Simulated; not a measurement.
# What PBE and ωB97M-V cost for C3H9O3Ti

C3H9O3Ti has 16 atoms, and is taken here as neutral and with spin multiplicity 2. A run at the ωB97M-V/def2-TZVPP level (376 basis functions) finished in 61 s, on 8 threads of an Intel Xeon Platinum 8488C (Sapphire Rapids). Every run below took under five minutes.

Neighbour distances: Ti–O 1.74 Å, Ti–C 2.72 Å, C–O 1.40 Å, C–H 1.10 to 1.11 Å. Single point with forces, run with an electronic-structure code. Settings: def2-TZVPP (376 functions); unrestricted. ωB97M-V took 61 s on 8 threads of an Intel Xeon Platinum 8488C (Sapphire Rapids). Result: energy −1194.89900 hartree, dipole 1.99 D.

Neighbour distances at the start: Ti–O 1.71 Å, Ti–C 2.94 to 2.95 Å, C–O 1.39 to 1.40 Å, C–H 1.10 Å. Geometry optimisation, run with an electronic-structure code. Settings: def2-SVP (160 functions); unrestricted; no search from other starts. PBE-D4 took 25 s on 4 threads of an Arm Neoverse V1. Result: energy −1194.02214 hartree, dipole 0.02 D.

The ωB97M-V/def2-TZVPP run was launched with `dft run input.yaml --threads 8 --pin off --max-ram 18432MiB --backend cpu --events-out ev --progress --plain --runs-dir out`.

Times are wall-clock times, each measured once on a shared host, where other jobs can slow it. The times of the program are those of a development build of December 2026. Unless noted, its times include a search for a lower state from other starts. Results belong to these settings; their convergence is not shown here.
